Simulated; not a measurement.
# Timings for Cd10H30Te10: PBE, MP2 and more

Cd10H30Te10 has 50 atoms, and is taken here as neutral and with spin multiplicity 1. A run at the MP2/def2-TZVP level (1080 basis functions) took 39 s, on one NVIDIA H100 GPU and 11 threads of an AMD EPYC 7R13 (Zen 3), building on an earlier run. Every run below took under a minute.

Neighbour distances: Cd–Te 2.83 to 3.37 Å, Cd–Cd 3.56 to 3.59 Å, Te–H 1.68 to 1.72 Å, Cd–H 1.69 to 2.08 Å. Single points, computed with an electronic-structure code. Settings: def2-TZVP (1080 functions); no search from other starts; core potential; started from an earlier run. Hardware for each run: one NVIDIA H100 GPU and 11 threads of an AMD EPYC 7R13 (Zen 3).

| Method | Energy (hartree) | Correlation energy (hartree) | HOMO–LUMO gap (eV) | Dipole (D) | Wall time | Notes |
| --- | --- | --- | --- | --- | --- | --- |
| PBE-D4 | −4375.94681 | – | 2.77 | – | 23 s | density fitting |
| r²SCAN-D4 | −4377.59732 | – | 3.13 | 5.67 | 28 s | density fitting; also forces |
| HSE06-D4 | −4376.00810 | – | 3.68 | – | 27 s | density fitting |
| PBE0-D4 | −4376.04472 | – | 4.40 | 5.78 | 21 s | density fitting; also forces |
| MP2 | −4366.02126 | −10.09291 | – | – | 39 s | 40 frozen orbitals |

No ratio to PBE-D4 is drawn for the higher levels, because of different settings or a start from an earlier run.

The MP2 run was launched with `dft run in.yaml --threads 11 --pin off --events-out ev --progress --plain --max-ram 174080MiB --backend cuda --devices 0, --max-vram 75GiB`.

Times are wall-clock times, each measured once on a host shared with other jobs, which makes it rough. The program was a development build of December 2026, and later builds may differ in speed. Results belong to these settings; their convergence is not shown here.
